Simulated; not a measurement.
# Si17H22O at 3 levels of theory: results, times and hardware

Si17H22O has 40 atoms, and is taken here with a charge of +1 and with spin multiplicity 2. A run at the PBE0-D4/def2-TZVP level (792 basis functions) took 39 s, on one NVIDIA H100 GPU and 2 threads of an AMD EPYC 7R13 (Zen 3).

Neighbour distances: Si–Si 2.35 to 2.36 Å, Si–O 1.55 Å, Si–H 1.50 Å. Single points, computed with an electronic-structure code. Settings: def2-TZVP (792 functions); unrestricted; no search from other starts; density fitting. Each run used one NVIDIA H100 GPU and 2 threads of an AMD EPYC 7R13 (Zen 3).

| Method | Energy (hartree) | Wall time | Notes |
| --- | --- | --- | --- |
| PBE-D4 | −5007.40986 | 29 s | started from an earlier run |
| revPBE-D4 | −5009.07614 | 27 s | started from an earlier run |
| PBE0-D4 | −5007.87025 | 39 s |  |

No ratio to PBE-D4 is drawn for PBE0-D4, since the runs differ in settings. A busy host probably lengthened the runs of PBE-D4, revPBE-D4 and PBE0-D4.

The PBE0-D4 run was launched with `dft run in.yaml --threads 2 --pin off --events-out ev --progress --plain --max-ram 32768MiB --backend cuda --devices 0, --max-vram 18GiB`.

Each time is the wall time of a single run on a shared host, where other jobs can slow it. Other jobs may have used the GPU too. The program was a development build of December 2026, and later builds may differ in speed. The results hold for the settings shown, and need not be converged.
